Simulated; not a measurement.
# What r²SCAN and CCSD(T) cost for C3H12BNO

C3H12BNO (SMILES CC(C)O[BH2-][NH3+]) has 18 atoms, and is taken here as neutral and with spin multiplicity 1. A run at the CCSD(T)/def2-SVP level (144 basis functions) finished in 22 s, on 4 threads of an Arm Neoverse V2. Every run below took under a minute.

Neighbour distances include: C–O 1.41 Å, B–O 1.44 Å, C–C 1.53 Å, B–N 1.66 Å. Single points, computed with an electronic-structure code. Each one ran with 4 threads of an Arm Neoverse V2.

| Method | Basis | Energy (hartree) | Correlation energy (hartree) | Wall time | Notes |
| --- | --- | --- | --- | --- | --- |
| MP2 | def2-TZVPP (354 functions) | −275.85503 | −1.11815 | 6.0 s | 6 frozen orbitals |
| CCSD(T) | def2-SVP (144 functions) | −275.43108 | −1.00511 | 22 s | 6 frozen orbitals |

No ratio is drawn from the two times, since the runs differ in settings.

Another geometry was used too. Neighbour distances include: C–O 1.40 Å, B–O 1.46 Å, C–C 1.53 to 1.54 Å, B–N 1.65 Å. Single point, run with an electronic-structure code. Settings: def2-SVP (144 functions); no search from other starts. r²SCAN-D4 took 1.4 s on 4 threads of an Arm Neoverse V2. Result: energy −276.03975 hartree.

The CCSD(T)/def2-SVP run was launched with `dft run input.yaml --threads 4 --pin off --max-ram 7830MiB --events-out events.jsonl --progress --plain --runs-dir runs`.

Times are wall-clock times, each measured once on a host shared with other jobs, which makes it rough. The times of the program are those of a development build of December 2026. Unless noted, its times include a search for a lower state from other starts. Results belong to these settings; their convergence is not shown here.
